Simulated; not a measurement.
# AlBH2Cl2: results and run times by method

AlBH2Cl2 has 6 atoms, and is taken here as neutral and with spin multiplicity 1. A run at the CCSD(T)/def2-TZVPP level (185 basis functions) finished in 58 s, on 2 threads of an Arm Neoverse V1. Every run below took under a minute.

Neighbour distances include: Al–Cl 2.11 Å, B–Cl 1.89 Å, Al–B 2.03 Å, Cl–H 1.34 Å. Single points, run with an electronic-structure code. Settings: def2-TZVPP (185 functions). Each one ran with 2 threads of an Arm Neoverse V1.
- PBE-D4: 3.2 s; energy −1188.32519 hartree
- r²SCAN-D4: 6.5 s; energy −1188.76376 hartree
- B3LYP-D4: 5.0 s; energy −1188.93287 hartree
- PBE0-D4: 5.0 s; energy −1188.41760 hartree, HOMO–LUMO gap 2.98 eV
- ωB97M-V: 13 s; energy −1188.78195 hartree
- CCSD(T) (16 frozen orbitals): 58 s; energy −1187.37945 hartree, correlation energy −0.65617 hartree

On like hardware and at like settings, r²SCAN-D4 took about 2.0 times as long as PBE-D4, ωB97M-V about 4.1 times and CCSD(T) about 18 times.

The CCSD(T) run was launched with `dft run in.yaml --threads 2 --pin off --events-out ev --progress --plain --max-ram 4352MiB`.

Each time is the wall time of a single run on a shared host, where other jobs can slow it. The program was a development build of December 2026, and later builds may differ in speed. Unless noted, its times include a search for a lower state from other starts. Results belong to these settings; their convergence is not shown here.
